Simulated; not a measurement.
# The cost of calculations on CH5ISnZn

CH5ISnZn (SMILES [CH3][Zn][SnH2][I]) has 9 atoms, and is taken here as neutral and with spin multiplicity 1. A run at the CCSD(T)/def2-SVP level (122 basis functions) needed 47 s, on 2 threads of an Arm Neoverse V1. Every run below took under a minute.

Neighbour distances include: Sn–I 2.75 Å, Zn–Sn 2.56 Å, Zn–C 1.94 Å, Sn–H 1.72 Å. Single points, computed with an electronic-structure code. Settings: core potential. Each run used 2 threads of an Arm Neoverse V1.

| Method | Basis | Energy (hartree) | Correlation energy (hartree) | Wall time | Notes |
| --- | --- | --- | --- | --- | --- |
| MP2 | def2-TZVPP (265 functions) | −2330.49969 | −1.84438 | 12 s | 14 frozen orbitals |
| CCSD(T) | def2-SVP (122 functions) | −2329.13839 | −0.78792 | 47 s | 14 frozen orbitals |

No ratio is drawn from the two times, since the runs differ in settings.

The CCSD(T)/def2-SVP run was launched with `dft run input.yaml --threads 2 --pin off --max-ram 4350MiB --events-out events.jsonl --progress --plain --runs-dir runs`.

Each time is the wall time of a single run on a shared host, where other jobs can slow it. The times of the program are those of a development build of December 2026. Unless noted, its times include a search for a lower state from other starts. The results hold for the settings shown, and need not be converged.
